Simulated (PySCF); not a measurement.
# The cost of calculations on C5H3FOP2

C5H3FOP2 (SMILES O=Cc1pcpcc1F) has 12 atoms, and is taken here as neutral and with spin multiplicity 1. An NMR calculation at the PBE0/def2-SVPD level (218 basis functions) finished in 44 s in PySCF, on 1 thread of an Arm Neoverse V1. Every run below took under a minute.

Neighbour distances include: C–P 1.73 to 1.76 Å, C–F 1.36 Å, C–O 1.21 Å, C–C 1.37 to 1.46 Å. NMR calculations with field gradients and a triplet excitation, computed with PySCF 2.14.0 (with in-house routines). Settings: density fitting. Each one ran with 1 thread of an Arm Neoverse V1.

| Method | Basis | Mean C shielding (ppm) | Mean H shielding (ppm) | HOMO–LUMO gap (eV) | Wall time |
| --- | --- | --- | --- | --- | --- |
| PBE | 6-31G* (140 functions) | 34.9 | 22.33 | 2.12 | 38 s |
| PBE0 | def2-SVPD (218 functions) | 30.2 | 21.50 | 4.35 | 44 s |

No cost ratio is given, since the runs differ in settings.

Each time is the wall time of a single run on a host shared with other jobs, which makes it rough. The results hold for the settings shown, and need not be converged.
